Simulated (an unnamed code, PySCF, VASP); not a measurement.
# Timings for AsH3: PBE and more

The system is AsH3 in a periodic box.

Cell: 4 atoms, edges of 12.557, 13.057 and 13.557 Å, angles of 90°. Single points, run with the unnamed code. Settings: a 1×1×1 k mesh; no spin polarisation. Each one ran with one NVIDIA H100 GPU and 2 threads of an AMD EPYC 7R13 (Zen 3).

| Method | Basis | Gap (eV) | Largest force (eV/Å) | Notes |
| --- | --- | --- | --- | --- |
| PBE | PAW, 420 eV | 5.98 | 0.007 | also forces |
| revPBE-D3(BJ) | PAW, 420 eV | 5.92 | 0.055 | also forces |
| r²SCAN | PAW, 500 eV | 6.84 | 0.510 | also forces |
| HSE06-D3(BJ) | PAW, 420 eV | 6.90 | – |  |

No ratio to PBE is drawn for r²SCAN or HSE06-D3(BJ), since the runs differ in settings. From PBE to HSE06-D3(BJ) the gap goes from 5.98 to 6.90 eV.

Another structure of this composition: 4 atoms, edges of 12.000, 11.000 and 11.000 Å, angles of 90°. Single points, run with PySCF 2.14.0. Settings: Gaussian basis pob-tzvp-rev2 (all-electron); a 1×1×1 k mesh; no spin polarisation; integrals read from an earlier run. Each one ran with 2 threads of an Intel Xeon at 2.7 GHz.

| Method | Gap (eV) | Correlation energy (eV/atom) | Notes |
| --- | --- | --- | --- |
| RPA@PBE | – | −3.408 | 9 frozen bands; includes a second solve with a finite-size correction |
| G₀W₀@PBE0 | 13.72 | – | 9 frozen bands |

The 13.72 eV of G₀W₀@PBE0 is a quasiparticle gap; its starting point has 8.85 eV.

Cell: 4 atoms, edges of 12.557, 13.057 and 13.557 Å, angles of 90°. Single points with forces and stress, run with VASP 6.6.1. Settings: a 1×1×1 k mesh; no spin polarisation. Each one ran with 1 MPI rank on an AMD EPYC 9R45 (Zen 5).

| Method | Basis | Gap (eV) | Largest force (eV/Å) | Wall time | Notes |
| --- | --- | --- | --- | --- | --- |
| PBE | PAW (As, H), 400 eV | 5.96 | 0.170 | 1.8 min | also fields on a grid |
| r²SCAN | PAW (As, H), 440 eV | 6.81 | 0.408 | 4.0 min | also fields on a grid |
| HSE06-D3(BJ) | PAW (As, H), 400 eV | 6.85 | 0.429 | 1.9 min |  |

No ratio to PBE is drawn for r²SCAN or HSE06-D3(BJ), since the runs differ in settings. From PBE to HSE06-D3(BJ) the gap goes from 5.96 to 6.85 eV. The times of r²SCAN and HSE06-D3(BJ) include a first step with PBE, which took 61 s and 56 s.

Another structure of this composition, at the start: 4 atoms, edges of 11.000, 11.500 and 12.000 Å, angles of 90°. Relaxation of the atoms, computed with VASP 6.6.1. Settings: plane waves to 520 eV with PAW (As, H); a 1×1×1 k mesh; no spin polarisation. HSE06 took 2.6 min on one NVIDIA H100 GPU and 1 MPI rank on an Intel Xeon Platinum 8481C (Sapphire Rapids). Result: gap 6.77 eV.

The time of HSE06 includes a first step with PBE, which took 16 s.

The G₀W₀@PBE0 run was launched with `OMP_NUM_THREADS=2 python -u run.py > log`.

Times are wall-clock times, each measured once on a shared host, where other jobs can slow it. Other jobs may have used the GPU too. The unnamed code was a development build of December 2026. Gaps lie between the cell's highest filled and lowest empty level on the k mesh. Results belong to these settings; their convergence is not shown here.
